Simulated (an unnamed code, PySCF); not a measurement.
The cost of calculations on C2H5FOSi

C2H5FOSi (SMILES O[SiH2]C=CF) has 10 atoms, and is taken here as neutral and with spin multiplicity 1. A run at the CCSD(T)/def2-TZVPP level (236 basis functions) needed 1.7 min in the unnamed code, on 4 threads of an Arm Neoverse V2.

Neighbour distances include: Si–O 1.65 Å, Si–C 1.85 Å, C–F 1.34 Å, C–C 1.32 Å. Single points, run with the unnamed code. Each run used 4 threads of an Arm Neoverse V2.

Method     Basis                       Energy (hartree)  Correlation energy (hartree)  HOMO–LUMO gap (eV)  Dipole (D)  Wall time  Notes
LDA        def2-TZVPP (236 functions)  −540.84794        –                             5.24                –           1.0 s
revPBE-D4  def2-TZVPP (236 functions)  −543.79596        –                             5.34                –           1.6 s
B97M-V     def2-TZVPP (236 functions)  −543.78845        –                             5.83                –           7.0 s
r²SCAN-D4  def2-TZVPP (236 functions)  −543.76981        –                             5.76                1.38        3.7 s      also forces
HSE06-D4   def2-TZVPP (236 functions)  −543.51097        –                             6.74                –           2.2 s
PBE0-D4    def2-TZVPP (236 functions)  −543.52987        –                             7.52                –           2.0 s
ωB97X-V    def2-TZVPP (236 functions)  −543.79134        –                             12.07               –           5.5 s
PBE-QIDH   def2-TZVPP (236 functions)  −543.40569        –                             –                   –           4.0 s      9 frozen orbitals
MP2        def2-QZVPP (448 functions)  −543.05156        −1.00181                      –                   –           15 s       9 frozen orbitals
RPA@PBE    def2-TZVPP (236 functions)  −543.45428        −1.48796                      –                   –           4.1 s      9 frozen orbitals
CCSD(T)    def2-TZVPP (236 functions)  −543.02497        −0.99607                      –                   –           1.7 min    9 frozen orbitals

At the same numerical settings on the same kind of machine, PBE-QIDH/def2-TZVPP took about 4.0 times as long as LDA/def2-TZVPP, RPA@PBE/def2-TZVPP about 4.1 times and CCSD(T)/def2-TZVPP about 100 times. No ratio to LDA/def2-TZVPP is drawn for r²SCAN-D4/def2-TZVPP or MP2/def2-QZVPP, since the runs differ in settings.

Another geometry was used too. Neighbour distances include: Si–O 1.62 Å, Si–C 1.88 Å, C–F 1.35 Å, C–C 1.32 Å. Single points with forces, computed with PySCF 2.14.0. Settings: def2-SVP (99 functions). Hardware for each run: 1 thread of an Intel Xeon at 2.7 GHz.

Method  Energy (hartree)  HOMO–LUMO gap (eV)  Dipole (D)
SVWN5   −540.43603        5.29                1.35
HF      −541.60583        14.21               1.51
PBE0    −543.10742        7.61                1.36

The CCSD(T)/def2-TZVPP run was launched with:
    dft run in.yaml --threads 4 --pin off --events-out ev --progress --plain --max-ram 10444MiB

Each time is the wall time of a single run on a host shared with other jobs, which makes it rough. The times of the unnamed code are those of a development build of December 2026. Unless noted, its times include a search for a lower state from other starts. Results belong to these settings; their convergence is not shown here.
